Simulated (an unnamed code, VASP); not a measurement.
# What r²SCAN cost for HfOs

The system is a crystal of composition HfOs. A run at the r²SCAN level (2 atoms, 12×12×12 k mesh) finished in 31 s in the unnamed code, on 1 thread of an Arm Neoverse V1, building on an earlier run.

Starting cell: 2 atoms, space group Fm-3m, edges of 3.818 Å, angles of 60°, 19.67 Å³ per atom. Relaxation of cell and atoms, computed with VASP 6.6.1. Settings: plane waves to 600 eV with PAW (Hf_pv, Os); an 18×18×18 k mesh; no spin polarisation; PBE. Result: relaxed volume 19.58 Å³/atom, no gap.

Another cell: 2 atoms, space group Fm-3m, edges of 3.448 Å, angles of 60°, 14.49 Å³ per atom. Single point with forces, stress, bands on a path, DOS, Bader charges, populations and fields on a grid, run with the unnamed code. Settings: plane waves to 500 eV with PAW; a 12×12×12 k mesh; no spin polarisation; started from an earlier run. r²SCAN took 31 s on 1 thread of an Arm Neoverse V1. Result: no gap, pressure 86.7 GPa.

The r²SCAN run was launched with `dft run input.yaml --threads 1 --pin off --max-ram 2560MiB --backend cpu --events-out ev --progress --plain --runs-dir out`.

Times are wall-clock times, each measured once on a shared host, where other jobs can slow it. The times of the unnamed code are those of a development build of December 2026. The results hold for the settings shown, and need not be converged.
